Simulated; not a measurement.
# W3Se5: results and run times by method

W3Se5 has 8 atoms, and is taken here with a charge of +1 and with spin multiplicity 2. A run at the PBE0-D4/def2-SVP level (256 basis functions) needed 1.8 min, on 4 threads of an Arm Neoverse V1. Every run below took under five minutes.

Neighbour distances: W–W 2.33 to 2.85 Å, W–Se 2.39 to 2.71 Å. Single points, run with an electronic-structure code. Settings: def2-SVP (256 functions); unrestricted; no search from other starts; core potential. Each one ran with 4 threads of an Arm Neoverse V1.
- PBE-D4 (started from an earlier run): 40 s; energy −12206.04912 hartree
- r²SCAN-D4 (started from an earlier run): 93 s; energy −12207.75131 hartree
- PBE0-D4: 1.8 min; energy −12206.20555 hartree

No ratio to PBE-D4 is drawn for r²SCAN-D4 or PBE0-D4, because of different settings or a start from an earlier run.

The PBE0-D4 run was launched with `dft run in.yaml --threads 4 --pin off --events-out ev --progress --plain --max-ram 6963MiB`.

Each time is the wall time of a single run on a host shared with other jobs, which makes it rough. The program was a development build of December 2026, and later builds may differ in speed. Results belong to these settings; their convergence is not shown here.
